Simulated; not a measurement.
# WN4H6 at 11 levels of theory: results, times and hardware

WN4H6 has 11 atoms, and is taken here as neutral and with spin multiplicity 1. A run at the CCSD(T)/def2-TZVP level (200 basis functions) took 2.2 min, on 4 threads of an Arm Neoverse V2, building on an earlier run. Every run below took under five minutes.

Neighbour distances: W–N 1.66 to 1.96 Å, N–H 1.01 to 1.02 Å. Single points, run with an electronic-structure code. Settings: def2-TZVP (200 functions); no search from other starts; core potential; started from an earlier run. Each one ran with 4 threads of an Arm Neoverse V2.

| Method | Energy (hartree) | Correlation energy (hartree) | HOMO–LUMO gap (eV) | Wall time | Notes |
| --- | --- | --- | --- | --- | --- |
| LDA | −288.03072 | – | 4.69 | 1.1 s |  |
| revPBE-D4 | −289.97258 | – | 4.71 | 1.9 s |  |
| r²SCAN-D4 | −289.85333 | – | 5.13 | 3.6 s |  |
| B3LYP-D4 | −289.97077 | – | 6.39 | 2.4 s |  |
| PBE0-D4 | −289.66571 | – | 6.89 | 2.3 s |  |
| ωB97M-V | −289.74180 | – | 10.40 | 8.5 s |  |
| B2PLYP | −289.62818 | – | – | 4.7 s | 4 frozen orbitals |
| RPA@PBE | −289.64583 | −1.87558 | – | 5.5 s | 4 frozen orbitals |
| CCSD(T) | −289.16589 | −1.32304 | – | 2.2 min | 4 frozen orbitals |

No ratio to LDA is drawn for the higher levels, because of a start from an earlier run.

Neighbour distances at the start: W–N 1.75 to 1.98 Å, N–H 1.02 to 1.03 Å. Geometry optimisations, run with an electronic-structure code. Settings: def2-SVP (118 functions); no search from other starts; core potential.

| Method | Energy (hartree) | HOMO–LUMO gap (eV) | Dipole (D) | Wall time | Hardware |
| --- | --- | --- | --- | --- | --- |
| r²SCAN-D4 | −289.57123 | 5.08 | 4.48 | 8.0 s | 2 threads, Intel Xeon 6975P-C (Granite Rapids) |
| PBE0-D4 | −289.38810 | 6.94 | 4.47 | 8.0 s | 4 threads, Arm Neoverse V2 |

No ratio is drawn from the two times, since the runs differ in hardware.

Another geometry was used too. Neighbour distances: W–N 1.67 to 1.97 Å, N–H 1.02 Å. Single points, computed with an electronic-structure code. Settings: def2-TZVP (200 functions); no search from other starts; core potential; started from an earlier run. Each one ran with 2 threads of an Intel Xeon 6975P-C (Granite Rapids).

| Method | Energy (hartree) | Correlation energy (hartree) | HOMO–LUMO gap (eV) | Dipole (D) | Wall time | Notes |
| --- | --- | --- | --- | --- | --- | --- |
| PBE-D4 | −289.73181 | – | 4.63 | 4.24 | 2.0 s | also forces |
| MP2 | −289.15050 | −1.30926 | – | – | 2.6 s | 4 frozen orbitals |

No cost ratio is given, since the runs differ in settings.

The CCSD(T)/def2-TZVP run was launched with `dft run in.yaml --threads 4 --pin off --events-out ev --progress --plain --max-ram 3916MiB`.

Each time is the wall time of a single run on a host shared with other jobs, which makes it rough. The times of the program are those of a development build of December 2026. Results belong to these settings; their convergence is not shown here.
